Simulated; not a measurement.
# What r²SCAN and CCSD(T) cost for C4H7ClOSi

C4H7ClOSi (SMILES C#CC[SiH](Cl)OC) has 14 atoms, and is taken here as neutral and with spin multiplicity 1. A run at the CCSD(T)/def2-SVP level (141 basis functions) finished in 24 s, on 4 threads of an Arm Neoverse V1. Every run below took under a minute.

Neighbour distances include: Si–Cl 2.08 Å, Si–O 1.65 Å, Si–C 1.87 Å, C–O 1.40 Å. Single points, run with an electronic-structure code. Each one ran with 4 threads of an Arm Neoverse V1.

| Method | Basis | Energy (hartree) | Correlation energy (hartree) | Wall time | Notes |
| --- | --- | --- | --- | --- | --- |
| MP2 | def2-TZVPP (337 functions) | −980.18540 | −1.18636 | 8.7 s | 15 frozen orbitals |
| CCSD(T) | def2-SVP (141 functions) | −979.49870 | −1.03303 | 24 s | 15 frozen orbitals |

No ratio is drawn from the two times, since the runs differ in settings.

Another geometry was used too. Neighbour distances include: Si–Cl 2.02 Å, Si–O 1.62 Å, Si–C 1.90 Å, C–O 1.40 Å. Single point, computed with an electronic-structure code. Settings: def2-SVP (141 functions); no search from other starts. r²SCAN-D4 took 1.9 s on 4 threads of an Arm Neoverse V1. Result: energy −980.97338 hartree.

The CCSD(T)/def2-SVP run was launched with `dft run input.yaml --threads 4 --pin off --max-ram 7830MiB --events-out events.jsonl --progress --plain --runs-dir runs`.

Each time is the wall time of a single run on a host shared with other jobs, which makes it rough. The times of the program are those of a development build of December 2026. Unless noted, its times include a search for a lower state from other starts. The results hold for the settings shown, and need not be converged.
